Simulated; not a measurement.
# How long does r²SCAN take for GdP5?

The system is a crystal of composition GdP5. A run at the r²SCAN level (12 atoms, 6×4×6 k mesh) took 71 s, on 4 threads of an Intel Xeon Platinum 8488C (Sapphire Rapids). Every run below took under ten minutes.

Cell: 12 atoms, space group P2_1/m, edges of 4.974, 9.497 and 5.399 Å, angles of 90°, 102.4° and 90°, 20.76 Å³ per atom. Single points with forces and stress, run with an electronic-structure code. Settings: a 6×4×6 k mesh. Hardware for each run: 4 threads of an Intel Xeon Platinum 8488C (Sapphire Rapids).

| Method | Basis | Gap (eV) | Pressure (GPa) | Largest force (eV/Å) | Net moment (μB) | Wall time | Notes |
| --- | --- | --- | --- | --- | --- | --- | --- |
| PBE | PAW, 420 eV | none | 0.1 | 0.336 | – | 25 s | no spin polarisation |
| r²SCAN | PAW, 500 eV | 0.18 | −0.8 | 0.306 | 14.00 | 71 s | spin-polarised; also populations and fields on a grid |

No ratio is drawn from the two times, since the runs differ in settings.

Starting cell: 12 atoms, space group P2_1/m, edges of 4.973, 9.500 and 5.398 Å, angles of 90°, 102.5° and 90°, 20.75 Å³ per atom. Relaxation at fixed volume, computed with an electronic-structure code. Further output: populations. Settings: plane waves to 500 eV with PAW; a 6×4×6 k mesh; spin-polarised. r²SCAN took 6.3 min on 4 threads of an Intel Xeon Platinum 8259CL (Cascade Lake). Result: gap 0.22 eV, net moment 14.00 μB.

The r²SCAN (single point) run was launched with `dft run input.yaml --threads 4 --pin off --max-ram 8192MiB --backend cpu --events-out ev --progress --plain --runs-dir out`.

Times are wall-clock times, each measured once on a shared host, where other jobs can slow it. The program was a development build of December 2026, and later builds may differ in speed. With spin, its times can include a search for a lower state. Gaps are read on the k mesh, which can miss the band edges. The results hold for the settings shown, and need not be converged.
